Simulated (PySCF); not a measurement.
# C6H8OP2: results and run times by method

C6H8OP2 (SMILES COc1pccc(C)p1) has 17 atoms, and is taken here as neutral and with spin multiplicity 1. An NMR calculation at the PBE0/pcSseg-1 level (207 basis functions) took 27 s in PySCF, on 1 thread of an Arm Neoverse V2. Every run below took under a minute.

Neighbour distances: C–P 1.74 to 1.77 Å, C–O 1.35 to 1.41 Å, C–C 1.38 to 1.51 Å, C–H 1.10 Å. NMR calculations, computed with PySCF 2.14.0 (with in-house routines). Settings: pcSseg-1 (207 functions); density fitting. Each run used 1 thread of an Arm Neoverse V2.

| Method | Mean C shielding (ppm) | Mean H shielding (ppm) | HOMO–LUMO gap (eV) | Wall time | Notes |
| --- | --- | --- | --- | --- | --- |
| PBE0 | 48.6 | 26.45 | 4.77 | 27 s | continuum solvent, tetrahydrofuran |
| ωB97X-D | 47.5 | 26.76 | 8.07 | 36 s |  |

No ratio is drawn from the two times, since the runs differ in settings.

Each time is the wall time of a single run on a shared host, where other jobs can slow it. Results belong to these settings; their convergence is not shown here.
